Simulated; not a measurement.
# C3H7AlF3N: results and run times by method

C3H7AlF3N has 15 atoms, and is taken here as neutral and with spin multiplicity 1. A run at the CCSD(T)/def2-SVP level (151 basis functions) finished in 3.9 min, on 2 threads of an AMD EPYC (Zen 3). Every run below took under five minutes.

Neighbour distances include: Al–N 2.00 Å, Al–C 1.96 to 2.00 Å, C–F 1.35 to 1.37 Å, C–N 1.53 Å. Single points, computed with an electronic-structure code. Each run used 2 threads of an AMD EPYC (Zen 3).
- MP2 (def2-TZVPP, 357 functions; 12 frozen orbitals): 56 s; energy −714.13728 hartree, correlation energy −1.54574 hartree
- CCSD(T) (def2-SVP, 151 functions; 12 frozen orbitals): 3.9 min; energy −713.22860 hartree, correlation energy −1.28914 hartree

No cost ratio is given, since the runs differ in settings.

Another geometry was used too. Neighbour distances include: Al–N 2.02 Å, Al–C 1.98 to 2.03 Å, C–F 1.34 to 1.37 Å, C–N 1.54 Å. Single point, run with an electronic-structure code. Settings: def2-SVP (151 functions); no search from other starts. r²SCAN-D4 took 11 s on 2 threads of an AMD EPYC (Zen 3). Result: energy −714.56059 hartree, HOMO–LUMO gap 6.19 eV.

The CCSD(T)/def2-SVP run was launched with `dft run input.yaml --threads 2 --pin off --max-ram 5220MiB --events-out events.jsonl --progress --plain --runs-dir runs`.

Times are wall-clock times, each measured once on a shared host, where other jobs can slow it. The program was a development build of December 2026, and later builds may differ in speed. Unless noted, its times include a search for a lower state from other starts. Results belong to these settings; their convergence is not shown here.
